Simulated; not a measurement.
# C3H2AlMg at 2 levels of theory: results, times and hardware

C3H2AlMg has 7 atoms, and is taken here with a charge of −1 and with spin multiplicity 1. A run at the r²SCAN-D4/def2-SVPD level (121 basis functions) took 2.2 s, on 2 threads of an Arm Neoverse V2. Every run below took under ten seconds.

Neighbour distances include: Mg–Al 2.55 Å, Al–C 2.07 to 2.19 Å, Mg–C 2.20 to 2.56 Å, C–C 1.33 to 1.35 Å. Single points, run with an electronic-structure code. Each run used 2 threads of an Arm Neoverse V2.
- r²SCAN-D4 (def2-SVPD, 121 functions; no search from other starts): 2.2 s; energy −557.45048 hartree
- HF (STO-3G, 35 functions): 0.60 s; energy −548.90506 hartree

No cost ratio is given, since the runs differ in settings.

The r²SCAN-D4/def2-SVPD run was launched with `dft run input.yaml --threads 2 --pin off --max-ram 4350MiB --events-out events.jsonl --progress --plain --runs-dir runs`.

Each time is the wall time of a single run on a host shared with other jobs, which makes it rough. The times of the program are those of a development build of December 2026. Unless noted, its times include a search for a lower state from other starts. Results belong to these settings; their convergence is not shown here.
